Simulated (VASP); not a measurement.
# What PBE and r²SCAN cost for Al8H23F

The system is a supercell of composition Al8H23F. A run at the r²SCAN level (32 atoms, 3×3×3 k mesh) finished in 18 min in VASP, with 1 MPI rank on an Intel Xeon Platinum 8488C (Sapphire Rapids).

Cell: 32 atoms, edges of 6.448 Å, angles of 86.8°, 8.34 Å³ per atom. Single points with forces and stress, run with VASP 6.6.1. Settings: plane waves to 520 eV with PAW (Al, F, H); a 3×3×3 k mesh; no spin polarisation. Each run used 1 MPI rank on an Intel Xeon Platinum 8488C (Sapphire Rapids).
- PBE: 3.4 min; gap 2.69 eV, pressure 1.6 GPa, largest force 0.024 eV/Å
- r²SCAN (also field gradients): 18 min; gap 3.35 eV, pressure −0.9 GPa, largest force 0.210 eV/Å

No cost ratio is given, since the runs differ in settings. The gap is 0.66 eV wider with r²SCAN than with PBE. The time of r²SCAN includes a first step with PBE, which took 2.1 min.

Each step of the r²SCAN run was launched with `mpirun -np 1 vasp_std > vasp.out`.

Times are wall-clock times, each measured once on a host shared with other jobs, which makes it rough. Gaps lie between the cell's highest filled and lowest empty level on the k mesh. Results belong to these settings; their convergence is not shown here.
